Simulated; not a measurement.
# The cost of calculations on C4H7B2N

C4H7B2N (SMILES BC1=CBC=C1N) has 14 atoms, and is taken here as neutral and with spin multiplicity 1. A run at the r²SCAN-D4/def2-SVP level (133 basis functions) took 6.0 s, on 2 threads of an AMD EPYC (Zen 3).

Neighbour distances include: C–N 1.34 Å, C–C 1.35 to 1.51 Å, B–C 1.51 to 1.60 Å, N–H 1.00 to 1.01 Å. Single points, run with an electronic-structure code. Each one ran with 2 threads of an AMD EPYC (Zen 3).

| Method | Basis | Energy (hartree) | HOMO–LUMO gap (eV) | Wall time | Notes |
| --- | --- | --- | --- | --- | --- |
| r²SCAN-D4 | def2-SVP (133 functions) | −260.68049 | 1.75 | 6.0 s | no search from other starts |
| HF | STO-3G (42 functions) | −256.10209 | – | 0.72 s |  |

No ratio is drawn from the two times, since the runs differ in settings.

The r²SCAN-D4/def2-SVP run was launched with `dft run input.yaml --threads 2 --pin off --max-ram 5220MiB --events-out events.jsonl --progress --plain --runs-dir runs`.

Each time is the wall time of a single run on a shared host, where other jobs can slow it. The times of the program are those of a development build of December 2026. Unless noted, its times include a search for a lower state from other starts. Results belong to these settings; their convergence is not shown here.
